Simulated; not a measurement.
# What PBE and r²SCAN cost for Cd2O

The system is a crystal of composition Cd2O. A run at the r²SCAN level (6 atoms, 12×12×4 k mesh) finished in 31 s, on 1 thread of an Intel Xeon Platinum 8488C (Sapphire Rapids). Every run below took under five minutes.

Cell: 6 atoms, space group P-3m1, edges of 3.377, 3.377 and 10.236 Å, angles of 90°, 90° and 120°, 16.85 Å³ per atom. Single points with forces and stress, run with an electronic-structure code. Settings: a 12×12×4 k mesh; no spin polarisation. Hardware for each run: 1 thread of an Intel Xeon Platinum 8488C (Sapphire Rapids).

| Method | Basis | Gap (eV) | Pressure (GPa) | Largest force (eV/Å) | Wall time | Notes |
| --- | --- | --- | --- | --- | --- | --- |
| PBE | PAW, 420 eV | none | 0.0 | 0.002 | 87 s | also bands on a path, DOS, Bader charges, populations and fields on a grid |
| r²SCAN | PAW, 500 eV | none | −3.7 | 0.107 | 31 s |  |

No ratio is drawn from the two times, since the runs differ in settings.

The r²SCAN run was launched with `dft run input.yaml --threads 1 --pin off --max-ram 2560MiB --backend cpu --events-out ev --progress --plain --runs-dir out`.

Each time is the wall time of a single run on a shared host, where other jobs can slow it. The program was a development build of December 2026, and later builds may differ in speed. Results belong to these settings; their convergence is not shown here.
